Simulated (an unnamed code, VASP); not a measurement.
# The cost of calculations on MnCo19

The system is a slab of composition MnCo19. A relaxation of the atoms at the r²SCAN+rVV10 level (20 atoms, 8×8×1 k mesh) needed 12 min in the unnamed code, on 4 threads of an Intel Xeon 6975P-C (Granite Rapids).

Starting cell: 20 atoms, edges of 4.937, 4.937 and 19.967 Å, angles of 90°, 90° and 120°. Relaxation of the atoms, run with the unnamed code. Further output: populations. Settings: plane waves to 500 eV with PAW (an earlier set); an 8×8×1 k mesh; spin-polarised. r²SCAN+rVV10 took 12 min on 4 threads of an Intel Xeon 6975P-C (Granite Rapids). Result: no gap, net moment 38.95 μB.

Another structure of this composition: 20 atoms, edges of 4.913, 4.913 and 19.929 Å, angles of 90°, 90° and 120°. Single point with forces, stress and populations, computed with VASP 6.6.1. Settings: plane waves to 520 eV with PAW (Co, Mn_pv); a 6×6×1 k mesh; spin-polarised; PBEsol. Result: no gap, largest force 0.028 eV/Å, net moment 26.83 μB.

The r²SCAN+rVV10 run was launched with `dft run input.yaml --threads 4 --pin off --max-ram 12288MiB --backend cpu --events-out ev --progress --plain --runs-dir out`.

Times are wall-clock times, each measured once on a host shared with other jobs, which makes it rough. The unnamed code was a development build of December 2026, and later builds may differ in speed. With spin, its times can include a search for a lower state. Some runs may not have reached the lowest state. The results hold for the settings shown, and need not be converged.
